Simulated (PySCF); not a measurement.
# Timings for C3N3Nd: ωB97X and B3LYP

C3N3Nd has 7 atoms, and is taken here with a charge of −1 and with spin multiplicity 1. A run at the B3LYP level (115 basis functions) took 5.8 s in PySCF, on 2 threads of an Arm Neoverse V1, building on an earlier run.

Neighbour distances: Nd–C 2.68 Å, C–N 1.17 Å. Single points with forces, computed with PySCF 2.14.0. Settings: Nd lcecp-0-SVP with ECP50, C def2-SVP, N def2-SVP (115 functions); density fitting; 4 f electrons in the core, outside the multiplicity; started from an earlier run. Each one ran with 2 threads of an Arm Neoverse V1.

| Method | Energy (hartree) | HOMO–LUMO gap (eV) | Wall time |
| --- | --- | --- | --- |
| B3LYP | −306.24599 | 5.95 | 5.8 s |
| ωB97X | −306.16056 | 10.65 | 8.3 s |

No ratio is drawn from the two times, because of a start from an earlier run.

The B3LYP run was launched with `OMP_NUM_THREADS=2 python run.py`.

Times are wall-clock times, each measured once on a shared host, where other jobs can slow it. The results hold for the settings shown, and need not be converged.
